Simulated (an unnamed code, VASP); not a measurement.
# Na2GeI4: results and run times by method

The system is a crystal of composition Na2GeI4. A relaxation of cell and atoms at the r²SCAN+rVV10 level (7 atoms, 4×4×6 k mesh) took 2.4 min in the unnamed code, on 4 threads of an Arm Neoverse N1.

Starting cell: 7 atoms, space group P4/mmm, edges of 7.954, 7.954 and 4.085 Å, angles of 90°, 36.92 Å³ per atom. Relaxation of cell and atoms, run with the unnamed code. Settings: plane waves to 500 eV with PAW; a 4×4×6 k mesh; no spin polarisation. r²SCAN+rVV10 took 2.4 min on 4 threads of an Arm Neoverse N1. Result: relaxed volume 37.46 Å³/atom, no gap.

The cell is the same as at the start above. Single point with forces and stress, computed with VASP 6.6.1. Settings: plane waves to 500 eV with PAW (Ge_d, I, Na_pv); a 4×4×6 k mesh; no spin polarisation. PBEsol result: no gap, pressure 0.0 GPa.

The r²SCAN+rVV10 run was launched with `dft run input.yaml --threads 4 --pin off --max-ram 4608MiB --backend cpu --events-out ev --progress --plain --runs-dir out`.

Each time is the wall time of a single run on a shared host, where other jobs can slow it. The unnamed code was a development build of December 2026, and later builds may differ in speed. Results belong to these settings; their convergence is not shown here.
